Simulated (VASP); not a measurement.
# Timings for Ca2Zn4Sb4: PBE and r²SCAN

The system is a slab of composition Ca2Zn4Sb4. A run at the r²SCAN level (10 atoms, 5×5×1 k mesh) took 11 min in VASP, with 1 MPI rank on an AMD EPYC (Zen 5).

Cell: 10 atoms, edges of 4.441, 4.441 and 27.977 Å, angles of 90°, 90° and 120°. Single points with forces and stress, run with VASP 6.6.1. Settings: no spin polarisation.

| Method | Basis | k mesh | Gap (eV) | Largest force (eV/Å) | Wall time | Hardware | Notes |
| --- | --- | --- | --- | --- | --- | --- | --- |
| PBE | PAW (Ca_sv, Sb, Zn), 520 eV | 7×7×1 | none | 0.950 | 4.9 min | 1 MPI rank, Intel Xeon 6975P-C (Granite Rapids) | also fields on a grid |
| r²SCAN | PAW (Ca_sv, Sb, Zn), 440 eV | 5×5×1 | 0.27 | 1.095 | 11 min | 1 MPI rank, AMD EPYC (Zen 5) |  |

No cost ratio is given, since the runs differ in hardware and settings. The forces show that the atoms are well away from equilibrium. The time of r²SCAN includes a first step with PBE, which took 2.6 min.

Each step of the r²SCAN run was launched with `mpirun -np 1 vasp_std > vasp.out`.

Each time is the wall time of a single run on a shared host, where other jobs can slow it. Gaps lie between the cell's highest filled and lowest empty level on the k mesh. Results belong to these settings; their convergence is not shown here.
